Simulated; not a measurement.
Timings for BGeNH: PBE, CCSDT(Q) and more

BGeNH has 4 atoms, and is taken here with a charge of +1 and with spin multiplicity 3, which need not be its ground state. A run at the CCSDT(Q)/cc-pVDZ level (60 basis functions) took 61 s, on 1 thread of an Arm Neoverse V2. Every run below took under five minutes.

Neighbour distances: Ge–N 1.85 Å, B–Ge 2.22 Å, B–N 1.31 Å, B–H 1.18 Å. Single points, run with an electronic-structure code. Settings: cc-pVDZ (60 functions). Each one ran with 1 thread of an Arm Neoverse V2.

Method            Energy (hartree)  Correlation energy (hartree)  Wall time  Notes
PBE               −2156.34848       –                             8.0 s      unrestricted
r²SCAN            −2156.70536       –                             15 s       unrestricted
HF                −2154.69157       –                             3.6 s      unrestricted
B3LYP             −2156.81249       –                             3.1 s      unrestricted
PBE0              −2156.40269       –                             3.2 s      unrestricted
ωB97M-V           −2156.62500       –                             13 s       unrestricted
B2PLYP            −2156.27178       –                             6.5 s      16 frozen orbitals; unrestricted
RPA@PBE           −2155.12146       −0.46876                      11 s       16 frozen orbitals; unrestricted
SC-NEVPT2(10,10)  −2154.95266       –                             34 s       frozen core; restricted open-shell
CCSD(T)           −2154.99852       −0.30695                      16 s       16 frozen orbitals; unrestricted
CCSDT(Q)          −2155.00133       −0.30975                      61 s       16 frozen orbitals; unrestricted

No ratio to PBE is drawn for the higher levels, because of different settings or searches for a lower state. CCSDT(Q) lies 2.81 millihartree below CCSD(T).

The CCSDT(Q) run was launched with:
    dft run in.yaml --threads 1 --pin off --events-out ev --progress --plain --max-ram 2393MiB

Times are wall-clock times, each measured once on a shared host, where other jobs can slow it. The program was a development build of December 2026, and later builds may differ in speed. Unless noted, its times include a search for a lower state from other starts. The results hold for the settings shown, and need not be converged.
